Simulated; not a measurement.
# AgAl32P32: results and run times by method

The system is a supercell of composition AgAl32P32 with a charge of +1 per cell. A run at the HSE06 level (65 atoms, 1×1×1 shifted k mesh) took 11 s, on one NVIDIA GB200 GPU and 8 threads of an Arm Neoverse V2.

Cell: 65 atoms, edges of 10.940 Å, angles of 90°, 20.14 Å³ per atom. Single point with forces, populations and analysis of states, run with an electronic-structure code. Settings: plane waves to 420 eV with PAW; a 1×1×1 shifted k mesh; no spin polarisation; symmetry off. HSE06 took 11 s on one NVIDIA GB200 GPU and 8 threads of an Arm Neoverse V2. Result: gap 2.69 eV, largest force 0.084 eV/Å.

Starting cell: 65 atoms, edges of 10.940 Å, angles of 90°, 20.14 Å³ per atom. Its atoms' positions may differ from those above. Relaxation of the atoms, computed with an electronic-structure code. Further output: populations. Settings: plane waves to 420 eV with PAW; a 1×1×1 shifted k mesh; no spin polarisation; symmetry off. PBEsol took 2.8 s on one NVIDIA GB200 GPU and 8 threads of an Arm Neoverse V2. Result: gap 1.81 eV.

The HSE06 run was launched with `dft run in.yaml --threads 8 --pin off --max-ram 118750MiB --runs-dir r --events-out ev --progress --plain --backend cuda --devices 0, --max-vram 170GiB`.

Times are wall-clock times, each measured once on a shared host, where other jobs can slow it. Other jobs may have used the GPU too. The times of the program are those of a development build of December 2026. Gaps lie between the cell's highest filled and lowest empty level on the k mesh. Results belong to these settings; their convergence is not shown here.
